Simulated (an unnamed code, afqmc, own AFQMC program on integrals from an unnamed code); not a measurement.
# What PBE and CCSD(T) cost for C2H5ClInO

C2H5ClInO has 10 atoms, and is taken here as neutral and with spin multiplicity 2. A run at the CCSD(T)/def2-TZVPP level (255 basis functions) needed 20 s in the unnamed code, on one NVIDIA H100 GPU and 1 thread of an AMD EPYC 7R13 (Zen 3).

Neighbour distances include: In–Cl 2.39 Å, In–O 2.05 Å, C–O 1.39 Å, C–C 1.52 Å. Single points, run with the unnamed code. Settings: unrestricted; core potential. Each run used one NVIDIA H100 GPU and 1 thread of an AMD EPYC 7R13 (Zen 3).

| Method | Basis | Energy (hartree) | Correlation energy (hartree) | Wall time | Notes |
| --- | --- | --- | --- | --- | --- |
| PBE | def2-TZVP (210 functions) | −804.52736 | – | 3.6 s |  |
| r²SCAN | def2-TZVP (210 functions) | −804.85672 | – | 3.9 s |  |
| B3LYP | def2-TZVP (210 functions) | −804.98814 | – | 3.6 s |  |
| PBE0 | def2-TZVP (210 functions) | −804.56866 | – | 4.0 s |  |
| ωB97M-V | def2-TZVP (210 functions) | −804.75186 | – | 9.0 s |  |
| B2PLYP | def2-TZVP (210 functions) | −804.35876 | – | 6.5 s | 17 frozen orbitals |
| MP2 | def2-QZVPP (473 functions) | −803.25944 | −0.89359 | 6.5 s | 17 frozen orbitals |
| CCSD(T) | def2-TZVPP (255 functions) | −803.24947 | −0.90527 | 20 s | 17 frozen orbitals |

No ratio to PBE/def2-TZVP is drawn for the higher levels, because of different settings or searches for a lower state.

The geometry is the same as above. Single point, computed with afqmc (an in-house AFQMC program). Settings: def2-SVP (111 functions); unrestricted; 29 correlated electrons; integrals made beforehand. AFQMC/CISD (phaseless, with the CISD trial state; statistical error 0.50 millihartree) result: energy −802.71477 hartree.

The CCSD(T)/def2-TZVPP run was launched with `dft run in.yaml --threads 1 --pin off --events-out ev --progress --plain --max-ram 16896MiB --backend cuda --devices 0, --max-vram 18GiB`.

Times are wall-clock times, each measured once on a shared host, where other jobs can slow it. Other jobs may have used the GPU too. The unnamed code was a development build of December 2026, and later builds may differ in speed. Unless noted, its times include a search for a lower state from other starts. Results belong to these settings; their convergence is not shown here.
